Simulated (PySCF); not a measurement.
# C5H8FNO at 2 levels of theory: results, times and hardware

C5H8FNO (SMILES C=C(F)N(C)C(C)=O) has 16 atoms, and is taken here as neutral and with spin multiplicity 1. An NMR calculation at the PBE0/pcSseg-1 level (176 basis functions) needed 22 s in PySCF, on 1 thread of an Arm Neoverse V2. Every run below took under a minute.

Neighbour distances include: C–F 1.35 Å, C–O 1.21 Å, C–N 1.38 to 1.45 Å, C–C 1.32 to 1.50 Å. NMR calculations, computed with PySCF 2.14.0 (with in-house routines). Settings: pcSseg-1 (176 functions); density fitting. Hardware for each run: 1 thread of an Arm Neoverse V2.

| Method | Mean C shielding (ppm) | Mean H shielding (ppm) | HOMO–LUMO gap (eV) | Wall time | Notes |
| --- | --- | --- | --- | --- | --- |
| HCTH407 | 91.0 | 28.59 | 4.48 | 21 s |  |
| PBE0 | 89.9 | 28.57 | 6.63 | 22 s | also field gradients |

No ratio is drawn from the two times, since the runs differ in settings.

Times are wall-clock times, each measured once on a shared host, where other jobs can slow it. The results hold for the settings shown, and need not be converged.
